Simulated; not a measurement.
# C6H7BS: results and run times by method

C6H7BS (SMILES C=CC1=CB(S)C=C1) has 15 atoms, and is taken here as neutral and with spin multiplicity 1. A run at the CCSD(T)/def2-SVP level (151 basis functions) needed 1.8 min, on 2 threads of an Intel Xeon at 2.5 GHz (Skylake/Cascade Lake). Every run below took under five minutes.

Neighbour distances include: B–S 1.79 Å, C–C 1.35 to 1.52 Å, B–C 1.56 to 1.58 Å, S–H 1.35 Å. Single points, computed with an electronic-structure code. Hardware for each run: 2 threads of an Intel Xeon at 2.5 GHz (Skylake/Cascade Lake).

| Method | Basis | Energy (hartree) | Correlation energy (hartree) | HOMO–LUMO gap (eV) | Dipole (D) | Wall time | Notes |
| --- | --- | --- | --- | --- | --- | --- | --- |
| PBE0 | def2-SVPD (223 functions) | −655.11911 | – | 3.72 | 1.45 | 26 s | also forces |
| MP2 | def2-TZVPP (357 functions) | −654.79169 | −1.21198 | – | – | 52 s | 12 frozen orbitals |
| CCSD(T) | def2-SVP (151 functions) | −654.26878 | −1.10307 | – | – | 1.8 min | 12 frozen orbitals |

No ratio to PBE0/def2-SVPD is drawn for MP2/def2-TZVPP or CCSD(T)/def2-SVP, since the runs differ in settings.

Another geometry was used too. Neighbour distances include: B–S 1.77 Å, C–C 1.33 to 1.49 Å, B–C 1.56 to 1.57 Å, S–H 1.33 Å. Single point, computed with an electronic-structure code. Settings: def2-SVP (151 functions); no search from other starts. r²SCAN-D4 took 5.7 s on 2 threads of an Intel Xeon at 2.5 GHz (Skylake/Cascade Lake). Result: energy −655.37229 hartree, HOMO–LUMO gap 2.16 eV.

The CCSD(T)/def2-SVP run was launched with `dft run input.yaml --threads 2 --pin off --max-ram 5220MiB --events-out events.jsonl --progress --plain --runs-dir runs`.

Each time is the wall time of a single run on a shared host, where other jobs can slow it. The program was a development build of December 2026, and later builds may differ in speed. Unless noted, its times include a search for a lower state from other starts. Results belong to these settings; their convergence is not shown here.
